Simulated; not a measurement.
# CH3AlBN at 6 levels of theory: results, times and hardware

CH3AlBN has 7 atoms, and is taken here as neutral and with spin multiplicity 1. A run at the CCSD(T)/def2-TZVPP level (177 basis functions) needed 41 s, on 2 threads of an Intel Xeon Platinum 8259CL (Cascade Lake).

Neighbour distances include: Al–N 2.02 Å, Al–C 2.11 Å, Al–B 2.38 Å, C–N 1.26 Å. Single points, run with an electronic-structure code. Settings: def2-TZVPP (177 functions). Each one ran with 2 threads of an Intel Xeon Platinum 8259CL (Cascade Lake).
- PBE-D4: 2.9 s; energy −361.54432 hartree
- r²SCAN-D4: 5.5 s; energy −361.73480 hartree
- B3LYP-D4: 3.5 s; energy −361.87001 hartree
- PBE0-D4: 4.1 s; energy −361.56877 hartree, HOMO–LUMO gap 2.66 eV
- ωB97M-V: 11 s; energy −361.77037 hartree
- CCSD(T) (8 frozen orbitals): 41 s; energy −361.13681 hartree, correlation energy −0.58164 hartree

At the same numerical settings on the same kind of machine, r²SCAN-D4 took about 1.9 times as long as PBE-D4, ωB97M-V about 3.6 times and CCSD(T) about 14 times.

The CCSD(T) run was launched with `dft run in.yaml --threads 2 --pin off --events-out ev --progress --plain --max-ram 4352MiB`.

Each time is the wall time of a single run on a host shared with other jobs, which makes it rough. The times of the program are those of a development build of December 2026. Unless noted, its times include a search for a lower state from other starts. Results belong to these settings; their convergence is not shown here.
